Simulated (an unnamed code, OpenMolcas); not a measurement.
# How long does CCSD(T) take for B2H5Cl?

B2H5Cl has 8 atoms, and is taken here as neutral and with spin multiplicity 1. A run at the CCSD(T)/def2-TZVPP level (174 basis functions) finished in 13 s in the unnamed code, on 4 threads of an Arm Neoverse V1, building on an earlier run.

Neighbour distances: B–Cl 1.78 Å, B–B 1.76 Å, B–H 1.20 to 1.34 Å. Single points, computed with the unnamed code. Settings: no search from other starts; started from an earlier run. Each one ran with 4 threads of an Arm Neoverse V1.

| Method | Basis | Energy (hartree) | Correlation energy (hartree) | HOMO–LUMO gap (eV) | Wall time | Notes |
| --- | --- | --- | --- | --- | --- | --- |
| BLYP-D4 | def2-TZVP (129 functions) | −512.91304 | – | 5.40 | 0.75 s |  |
| PBE-D4 | def2-TZVP (129 functions) | −512.66923 | – | 5.34 | 0.70 s |  |
| r²SCAN-D4 | def2-TZVP (129 functions) | −512.88319 | – | 5.98 | 1.6 s |  |
| HF | def2-TZVP (129 functions) | −511.81045 | – | 14.62 | 0.40 s |  |
| CAM-B3LYP-D4 | def2-TZVP (129 functions) | −512.92706 | – | 10.24 | 0.90 s |  |
| HSE06-D4 | def2-TZVP (129 functions) | −512.71340 | – | 6.92 | 0.90 s |  |
| r²SCAN0-D4 | def2-TZVP (129 functions) | −512.87995 | – | 8.11 | 1.6 s |  |
| MP2 | def2-TZVP (129 functions) | −512.23720 | −0.42675 | – | 0.50 s | 7 frozen orbitals |
| RPA@PBE | def2-TZVP (129 functions) | −512.54259 | −0.76420 | – | 1.2 s | 7 frozen orbitals |
| CCSD(T) | def2-TZVPP (174 functions) | −512.31843 | −0.50691 | – | 13 s | 7 frozen orbitals |

No ratio to PBE-D4/def2-TZVP is drawn for the higher levels, because of different settings or a start from an earlier run.

Another geometry was used too. Neighbour distances: B–Cl 1.76 Å, B–B 1.83 Å, B–H 1.17 to 1.34 Å. Single points, run with OpenMolcas 26.06. Hardware for each run: 1 thread of an Intel Xeon Platinum 8375C (Ice Lake).

| Method | Basis | Energy (hartree) | Correlation energy (hartree) | HOMO–LUMO gap (eV) | Dipole (D) | Notes |
| --- | --- | --- | --- | --- | --- | --- |
| TPSS | 6-311G** (92 functions) | −512.99005 | – | 5.71 | 1.10 | also forces |
| HF | def2-SVP (71 functions) | −511.59707 | – | 14.76 | 1.16 | also forces |
| PBE0 | def2-SVP (71 functions) | −512.50487 | – | 7.61 | 0.83 | also forces |
| MP2 | def2-SVP (71 functions) | −511.93982 | −0.34275 | – | – | 7 frozen orbitals |

The CCSD(T)/def2-TZVPP run was launched with `dft run in.yaml --threads 4 --pin off --events-out ev --progress --plain --max-ram 3916MiB`.

Each time is the wall time of a single run on a shared host, where other jobs can slow it. The unnamed code was a development build of December 2026, and later builds may differ in speed. Results belong to these settings; their convergence is not shown here.
